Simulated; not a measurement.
# How long does r²SCAN take for K16Ta16HO48?

The system is a supercell of composition K16Ta16HO48 with a charge of −1 per cell. A run at the r²SCAN level (81 atoms, 1×1×1 k mesh) needed 17 s, on 8 threads of an Intel Xeon Platinum 8259CL (Cascade Lake).

Cell: 81 atoms, edges of 11.379 Å, angles of 60°, 12.86 Å³ per atom. Single points with forces, computed with an electronic-structure code. Settings: no spin polarisation. Each run used 8 threads of an Intel Xeon Platinum 8259CL (Cascade Lake).

| Method | Basis | k mesh | Gap (eV) | Largest force (eV/Å) | Wall time |
| --- | --- | --- | --- | --- | --- |
| PBE | PAW (an earlier set), 420 eV | 1×1×1 shifted | 0.14 | 0.315 | 13 s |
| r²SCAN | PAW (an earlier set), 500 eV | 1×1×1 | 0.15 | 0.150 | 17 s |

No ratio is drawn from the two times, since the runs differ in settings.

The r²SCAN run was launched with `dft run input.yaml --threads 8 --pin off --max-ram 19783MiB --backend cpu --events-out ev --progress --plain --runs-dir out`.

Each time is the wall time of a single run on a shared host, where other jobs can slow it. The program was a development build of December 2026, and later builds may differ in speed. Gaps lie between the cell's highest filled and lowest empty level on the k mesh. Results belong to these settings; their convergence is not shown here.
